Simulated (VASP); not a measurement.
# How long does r²SCAN take for Na4YNbSi3O12?

The system is a periodic cell of composition Na4YNbSi3O12. A run at the r²SCAN level (42 atoms, 3×3×3 k mesh) finished in 7.6 min in VASP, on one NVIDIA H100 GPU and 1 MPI rank on an AMD EPYC 7R13 (Zen 3). Every run below took under ten minutes.

Cell: 42 atoms, space group R3c, edges of 9.338 Å, angles of 60.3°, 13.81 Å³ per atom. Single points with forces, stress and field gradients, computed with VASP 6.6.1. Settings: plane waves to 520 eV with PAW (Na_pv, Nb_sv, O, Si, Y_sv); a 3×3×3 k mesh; no spin polarisation.

| Method | Gap (eV) | Pressure (GPa) | Largest force (eV/Å) | Wall time | Hardware |
| --- | --- | --- | --- | --- | --- |
| PBE | 2.55 | −2.3 | 0.432 | 4.3 min | 1 × NVIDIA H100 + 4 MPI ranks, AMD EPYC 7R13 (Zen 3) |
| r²SCAN | 2.87 | −6.1 | 0.424 | 7.6 min | 1 × NVIDIA H100 + 1 MPI rank, AMD EPYC 7R13 (Zen 3) |

No ratio is drawn from the two times, since the runs differ in hardware and settings. The gap is 0.32 eV wider with r²SCAN than with PBE. The time of r²SCAN includes a first step with PBE, which took 2.5 min. A busy host probably lengthened the run of PBE.

Each step of the r²SCAN run was launched with `mpirun -np 1 vasp_std > vasp.out`.

Each time is the wall time of a single run on a host shared with other jobs, which makes it rough. Other jobs may have used the GPU too. Gaps are read on the k mesh, which can miss the band edges. The results hold for the settings shown, and need not be converged.
